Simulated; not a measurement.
# The cost of calculations on Ga2P2H4F4

Ga2P2H4F4 has 12 atoms, and is taken here with a charge of +1 and with spin multiplicity 2. A run at the PBE0-D4/def2-TZVP level (318 basis functions) took 26 s, on 4 threads of an Arm Neoverse V1. Every run below took under a minute.

Neighbour distances: Ga–P 2.43 Å, Ga–F 1.77 Å, P–H 1.42 Å. Single points, run with an electronic-structure code. Settings: def2-TZVP (318 functions); unrestricted; no search from other starts. Each one ran with 4 threads of an Arm Neoverse V1.

| Method | Energy (hartree) | Wall time | Notes |
| --- | --- | --- | --- |
| PBE-D4 | −4933.00655 | 12 s | started from an earlier run |
| PBE0-D4 | −4933.11985 | 26 s |  |

No ratio is drawn from the two times, since the runs differ in settings.

The PBE0-D4 run was launched with `dft run in.yaml --threads 4 --pin off --events-out ev --progress --plain --max-ram 4787MiB`.

Each time is the wall time of a single run on a shared host, where other jobs can slow it. The program was a development build of December 2026, and later builds may differ in speed. The results hold for the settings shown, and need not be converged.
